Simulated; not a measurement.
# Li4NCl: results and run times by method

The system is a crystal of composition Li4NCl. A relaxation of cell and atoms at the r²SCAN+rVV10 level (6 atoms, 6×6×6 k mesh) needed 26 s, on 2 threads of an AMD EPYC 7R13 (Zen 3).

Starting cell: 6 atoms, space group I4/mmm, edges of 4.658 Å, angles of 113.6°, 113.6° and 101.4°, 12.78 Å³ per atom. Relaxation of cell and atoms, computed with an electronic-structure code. Settings: plane waves to 500 eV with PAW; a 6×6×6 k mesh; no spin polarisation. r²SCAN+rVV10 took 26 s on 2 threads of an AMD EPYC 7R13 (Zen 3). Result: relaxed volume 12.85 Å³/atom, no gap.

Starting cell: 12 atoms, space group P1, edges of 9.227, 4.668 and 4.664 Å, angles of 113.4°, 112.8° and 102.3°, 12.75 Å³ per atom. Relaxation of cell and atoms, computed with an electronic-structure code. Settings: plane waves to 420 eV with PAW; a 6×6×6 k mesh; no spin polarisation. PBEsol took 2.3 min on one NVIDIA H100 GPU and 2 threads of an AMD EPYC 7R13 (Zen 3). Result: relaxed volume 16.32 Å³/atom, gap 1.61 eV.

The r²SCAN+rVV10 run was launched with `dft run input.yaml --threads 2 --pin off --max-ram 20275MiB --backend cpu --events-out ev --progress --plain --runs-dir out`.

Times are wall-clock times, each measured once on a shared host, where other jobs can slow it. Other jobs may have used the GPU too. The program was a development build of December 2026, and later builds may differ in speed. Gaps are read on the k mesh, which can miss the band edges. The results hold for the settings shown, and need not be converged.
